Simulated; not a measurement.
# Ti2Ga at 2 levels of theory: results, times and hardware

The system is a crystal of composition Ti2Ga. A run at the r²SCAN level (12 atoms, 6×8×4 k mesh) needed 2.0 min, on 1 thread of an Intel Xeon Platinum 8259CL (Cascade Lake). Every run below took under five minutes.

Cell: 12 atoms, space group Pnma, edges of 5.349, 4.386 and 8.394 Å, angles of 90°, 16.41 Å³ per atom. Single points with forces and stress, run with an electronic-structure code. Settings: a 6×8×4 k mesh; no spin polarisation. Each run used 1 thread of an Intel Xeon Platinum 8259CL (Cascade Lake).
- PBE (plane waves to 420 eV with PAW; also bands on a path, DOS, populations and fields on a grid): 3.5 min; no gap, pressure 0.0 GPa, largest force 0.001 eV/Å
- r²SCAN (plane waves to 500 eV with PAW): 2.0 min; no gap, pressure −2.0 GPa, largest force 0.060 eV/Å

No ratio is drawn from the two times, since the runs differ in settings.

The r²SCAN run was launched with `dft run input.yaml --threads 1 --pin off --max-ram 2560MiB --backend cpu --events-out ev --progress --plain --runs-dir out`.

Times are wall-clock times, each measured once on a shared host, where other jobs can slow it. The times of the program are those of a development build of December 2026. The results hold for the settings shown, and need not be converged.
